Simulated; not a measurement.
# CH6GeOS: results and run times by method

CH6GeOS (SMILES [CH3][GeH]([OH])[SH]) has 10 atoms, and is taken here as neutral and with spin multiplicity 1. A run at the CCSD(T)/def2-TZVPP level (236 basis functions) took 2.4 min, on 4 threads of an Arm Neoverse V2.

Neighbour distances include: Ge–S 2.23 Å, Ge–O 1.78 Å, Ge–C 1.93 Å, Ge–H 1.54 Å. Single points, computed with an electronic-structure code. Each one ran with 4 threads of an Arm Neoverse V2.

| Method | Basis | Energy (hartree) | Correlation energy (hartree) | HOMO–LUMO gap (eV) | Dipole (D) | Wall time | Notes |
| --- | --- | --- | --- | --- | --- | --- | --- |
| LDA | def2-TZVPP (236 functions) | −2586.79074 | – | 5.56 | – | 1.1 s |  |
| BLYP-D4 | def2-TZVPP (236 functions) | −2592.28768 | – | 5.55 | – | 1.9 s |  |
| B97M-V | def2-TZVPP (236 functions) | −2591.75256 | – | 6.33 | – | 8.5 s |  |
| r²SCAN-D4 | def2-TZVPP (236 functions) | −2592.16725 | – | 6.27 | 0.76 | 4.7 s | also forces |
| HSE06-D4 | def2-TZVPP (236 functions) | −2591.72377 | – | 7.14 | – | 3.0 s |  |
| LC-ωPBE | def2-TZVPP (236 functions) | −2591.81209 | – | 12.95 | – | 2.3 s |  |
| PBE0-D4 | def2-TZVPP (236 functions) | −2591.73711 | – | 7.92 | – | 2.7 s |  |
| B2PLYP | def2-TZVPP (236 functions) | −2591.67917 | – | – | – | 4.6 s | 16 frozen orbitals |
| MP2 | def2-QZVPP (453 functions) | −2590.47987 | −1.16936 | – | – | 19 s | 16 frozen orbitals |
| RPA@PBE | def2-TZVPP (236 functions) | −2590.57208 | −1.38441 | – | – | 4.5 s | 16 frozen orbitals |
| CCSD(T) | def2-TZVPP (236 functions) | −2590.18031 | −0.92870 | – | – | 2.4 min | 16 frozen orbitals |

With matching settings and hardware, B2PLYP/def2-TZVPP took about 4.0 times as long as LDA/def2-TZVPP, RPA@PBE/def2-TZVPP about 3.9 times and CCSD(T)/def2-TZVPP about 120 times. No ratio to LDA/def2-TZVPP is drawn for r²SCAN-D4/def2-TZVPP or MP2/def2-QZVPP, since the runs differ in settings.

The CCSD(T)/def2-TZVPP run was launched with `dft run in.yaml --threads 4 --pin off --events-out ev --progress --plain --max-ram 10444MiB`.

Times are wall-clock times, each measured once on a host shared with other jobs, which makes it rough. The times of the program are those of a development build of December 2026. Unless noted, its times include a search for a lower state from other starts. The results hold for the settings shown, and need not be converged.
